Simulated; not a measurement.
The cost of calculations on Al2Sb

Al2Sb has 3 atoms, and is taken here with a charge of +1 and with spin multiplicity 3, which need not be its ground state. A run at the CCSD(T)/def2-TZVPP level (134 basis functions) took 8.5 s, on 4 threads of an Arm Neoverse V1, building on an earlier run. Every run below took under a minute.

Neighbour distances: Al–Sb 2.57 Å. Single points, run with an electronic-structure code. Settings: unrestricted; no search from other starts; core potential; started from an earlier run. Each run used 4 threads of an Arm Neoverse V1.

Method     Basis                       Energy (hartree)  Correlation energy (hartree)  Wall time  Notes
LDA        def2-TZVP (124 functions)   −722.39117        –                             0.80 s
PBE-D4     def2-TZVP (124 functions)   −724.58501        –                             1.5 s
r²SCAN-D4  def2-TZVP (124 functions)   −724.88532        –                             4.3 s
B3LYP-D4   def2-TZVP (124 functions)   −724.97612        –                             2.2 s
BHLYP-D4   def2-TZVP (124 functions)   −724.79528        –                             4.7 s
ωB97M-V    def2-TZVP (124 functions)   −724.78053        –                             21 s
PBE-QIDH   def2-TZVP (124 functions)   −724.23851        –                             3.9 s      14 frozen orbitals
MP2        def2-TZVP (124 functions)   −723.28370        −0.41359                      1.6 s      14 frozen orbitals
RPA@PBE    def2-TZVP (124 functions)   −723.46461        −0.63228                      2.7 s      14 frozen orbitals
CCSD(T)    def2-TZVPP (134 functions)  −723.30882        −0.43859                      8.5 s      14 frozen orbitals

No ratio to PBE-D4/def2-TZVP is drawn for the higher levels, because of different settings or a start from an earlier run.

The CCSD(T)/def2-TZVPP run was launched with:
    dft run in.yaml --threads 4 --pin off --events-out ev --progress --plain --max-ram 3916MiB

Times are wall-clock times, each measured once on a host shared with other jobs, which makes it rough. The times of the program are those of a development build of December 2026. Results belong to these settings; their convergence is not shown here.
